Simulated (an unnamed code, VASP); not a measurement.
# Timings for SrPdTe2: PBEsol and r²SCAN

The system is a crystal of composition SrPdTe2. A relaxation of cell and atoms at the r²SCAN+rVV10 level (4 atoms, 6×6×6 k mesh) finished in 70 s in the unnamed code, on 2 threads of an Arm Neoverse V2.

Starting cell: 4 atoms, space group R-3m, edges of 7.233 Å, angles of 35°, 27.81 Å³ per atom. Relaxation of cell and atoms, computed with the unnamed code. Settings: plane waves to 500 eV with PAW; a 6×6×6 k mesh; no spin polarisation. r²SCAN+rVV10 took 70 s on 2 threads of an Arm Neoverse V2. Result: relaxed volume 28.55 Å³/atom, no gap.

The cell is the same as at the start above. Single point with forces and stress, computed with VASP 6.6.1. Settings: plane waves to 500 eV with PAW (Pd, Sr_sv, Te); a 6×6×6 k mesh; no spin polarisation; PBEsol. Result: no gap, pressure 0.1 GPa, largest force 0.014 eV/Å.

The r²SCAN+rVV10 run was launched with `dft run input.yaml --threads 2 --pin off --max-ram 2211MiB --backend cpu --events-out ev --progress --plain --runs-dir out`.

Each time is the wall time of a single run on a shared host, where other jobs can slow it. The unnamed code was a development build of December 2026, and later builds may differ in speed. Results belong to these settings; their convergence is not shown here.
